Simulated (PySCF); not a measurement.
# Timings for C4H2F3NS: BHandHLYP, PBE0 and more

C4H2F3NS (SMILES C=C(C#N)SC(F)(F)F) has 11 atoms, and is taken here as neutral and with spin multiplicity 1. An NMR calculation at the PBE0/pcSseg-1 level (170 basis functions) needed 22 s in PySCF, on 1 thread of an Intel Xeon Platinum 8488C (Sapphire Rapids).

Neighbour distances include: C–S 1.78 to 1.83 Å, C–F 1.33 Å, C–N 1.14 Å, C–C 1.33 to 1.42 Å. NMR calculations, run with PySCF 2.14.0 (with in-house routines). Settings: density fitting. Hardware for each run: 1 thread of an Intel Xeon Platinum 8488C (Sapphire Rapids).

| Method | Basis | Mean C shielding (ppm) | Mean H shielding (ppm) | HOMO–LUMO gap (eV) | Wall time | Notes |
| --- | --- | --- | --- | --- | --- | --- |
| BHandHLYP | pcSseg-1 (170 functions) | 57.4 | 25.38 | 7.97 | 19 s |  |
| PBE0 | pcSseg-1 (170 functions) | 57.8 | 25.22 | 5.90 | 22 s | also field gradients |
| ωB97X-D | def2-SVP (140 functions) | 74.0 | 25.72 | 9.51 | 17 s |  |

No ratio to BHandHLYP/pcSseg-1 is drawn for PBE0/pcSseg-1 or ωB97X-D/def2-SVP, since the runs differ in settings.

Each time is the wall time of a single run on a host shared with other jobs, which makes it rough. Results belong to these settings; their convergence is not shown here.
